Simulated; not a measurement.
# Timings for Li7O4: PBE, CCSD(T) and more

Li7O4 has 11 atoms, and is taken here as neutral and with spin multiplicity 2. A run at the CCSD(T)/def2-SVP level (119 basis functions) finished in 34 s, on 4 threads of an Intel Xeon 6975P-C (Granite Rapids), building on an earlier run.

Neighbour distances: Li–O 1.65 to 2.04 Å, Li–Li 2.26 to 3.12 Å. Single points, run with an electronic-structure code. Settings: unrestricted; no search from other starts. Each one ran with 4 threads of an Intel Xeon 6975P-C (Granite Rapids).

| Method | Basis | Energy (hartree) | Correlation energy (hartree) | Dipole (D) | Wall time | Notes |
| --- | --- | --- | --- | --- | --- | --- |
| BLYP-D4 | def2-TZVP (222 functions) | −354.04128 | – | – | 3.0 s | started from an earlier run |
| PBE-D4 | def2-TZVP (222 functions) | −353.58674 | – | 6.47 | 2.9 s | started from an earlier run; also forces |
| r²SCAN-D4 | def2-TZVP (222 functions) | −353.87240 | – | – | 4.7 s | started from an earlier run |
| HF | STO-3G (55 functions) | −347.36252 | – | – | 0.25 s |  |
| PBE0-D4 | def2-TZVP (222 functions) | −353.58034 | – | – | 5.5 s | started from an earlier run |
| ωB97X-V | def2-TZVP (222 functions) | −353.89352 | – | – | 22 s | started from an earlier run |
| B2PLYP | def2-TZVP (222 functions) | −353.82520 | – | – | 6.5 s | 4 frozen orbitals; started from an earlier run |
| MP2 | def2-TZVP (222 functions) | −353.33116 | −1.26327 | – | 3.5 s | 4 frozen orbitals; started from an earlier run |
| CCSD(T) | def2-SVP (119 functions) | −352.54470 | −0.86320 | – | 34 s | 4 frozen orbitals; started from an earlier run |

No ratio to PBE-D4/def2-TZVP is drawn for the higher levels, since the runs differ in settings.

The CCSD(T)/def2-SVP run was launched with `dft run in.yaml --threads 4 --pin off --events-out ev --progress --plain --max-ram 4787MiB`.

Times are wall-clock times, each measured once on a host shared with other jobs, which makes it rough. The times of the program are those of a development build of December 2026. The results hold for the settings shown, and need not be converged.
